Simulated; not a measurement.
# CH2AlPSn: results and run times by method

CH2AlPSn has 6 atoms, and is taken here as neutral and with spin multiplicity 1. A run at the r²SCAN-D4/def2-SVP level (86 basis functions) finished in 2.6 s, on 1 thread of an Arm Neoverse V2. Every run below took under ten seconds.

Neighbour distances include: Sn–P 2.38 Å, Sn–C 2.26 Å, Al–P 2.32 Å, C–P 1.91 Å. Single points, computed with an electronic-structure code. Each one ran with 1 thread of an Arm Neoverse V2.
- r²SCAN-D4 (def2-SVP, 86 functions; no search from other starts; core potential): 2.6 s; energy −837.15558 hartree
- HF (STO-3G, 52 functions): 0.62 s; energy −6577.68582 hartree

No cost ratio is given, since the runs differ in settings.

The r²SCAN-D4/def2-SVP run was launched with `dft run input.yaml --threads 1 --pin off --max-ram 2610MiB --events-out events.jsonl --progress --plain --runs-dir runs`.

Times are wall-clock times, each measured once on a shared host, where other jobs can slow it. The times of the program are those of a development build of December 2026. Unless noted, its times include a search for a lower state from other starts. Results belong to these settings; their convergence is not shown here.
